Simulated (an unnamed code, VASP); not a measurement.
# Ca2GeSb2: results and run times by method

The system is a crystal of composition Ca2GeSb2. A relaxation of cell and atoms at the r²SCAN+rVV10 level (5 atoms, 8×8×8 k mesh) finished in 89 s in the unnamed code, on 2 threads of an AMD EPYC 7R13 (Zen 3).

Starting cell: 5 atoms, space group I4/mmm, edges of 9.244 Å, angles of 154.5°, 154.5° and 36.3°, 29.17 Å³ per atom. Relaxation of cell and atoms, computed with the unnamed code. Settings: plane waves to 500 eV with PAW; an 8×8×8 k mesh; no spin polarisation. r²SCAN+rVV10 took 89 s on 2 threads of an AMD EPYC 7R13 (Zen 3). Result: relaxed volume 29.30 Å³/atom, no gap.

The cell is the same as at the start above. Single point with forces and stress, run with VASP 6.6.1. Settings: plane waves to 500 eV with PAW (Ca_sv, Ge_d, Sb); a 6×6×6 k mesh; no spin polarisation; PBEsol. Result: no gap, pressure 0.1 GPa, largest force 0.027 eV/Å.

The r²SCAN+rVV10 run was launched with `dft run input.yaml --threads 2 --pin off --max-ram 18432MiB --backend cpu --events-out ev --progress --plain --runs-dir out`.

Times are wall-clock times, each measured once on a shared host, where other jobs can slow it. The unnamed code was a development build of December 2026, and later builds may differ in speed. The results hold for the settings shown, and need not be converged.
